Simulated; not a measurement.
# Timings for LiAlSiH3O: PBE, CCSD(T) and more

LiAlSiH3O has 7 atoms, and is taken here with a charge of −1 and with spin multiplicity 1. A run at the CCSD(T)/def2-TZVPPD level (209 basis functions) needed 69 s, on 2 threads of an Intel Xeon Platinum 8259CL (Cascade Lake).

Neighbour distances include: Si–O 1.57 Å, Li–Si 2.61 Å, Li–Al 2.57 Å, Li–O 1.81 Å. Single points, computed with an electronic-structure code. Settings: def2-TZVPPD (209 functions). Hardware for each run: 2 threads of an Intel Xeon Platinum 8259CL (Cascade Lake).
- PBE-D4: 7.0 s; energy −616.21316 hartree
- r²SCAN-D4: 10 s; energy −616.49606 hartree
- B3LYP-D4: 7.5 s; energy −616.66428 hartree
- PBE0-D4: 7.0 s; energy −616.25744 hartree, HOMO–LUMO gap 2.51 eV
- ωB97M-V: 20 s; energy −616.52429 hartree
- CCSD(T) (11 frozen orbitals): 69 s; energy −615.56603 hartree, correlation energy −0.56805 hartree

At the same numerical settings on the same kind of machine, r²SCAN-D4 took about 1.4 times as long as PBE-D4, ωB97M-V about 2.8 times and CCSD(T) about 9.8 times.

The CCSD(T) run was launched with `dft run in.yaml --threads 2 --pin off --events-out ev --progress --plain --max-ram 4352MiB`.

Each time is the wall time of a single run on a shared host, where other jobs can slow it. The times of the program are those of a development build of December 2026. Unless noted, its times include a search for a lower state from other starts. The results hold for the settings shown, and need not be converged.
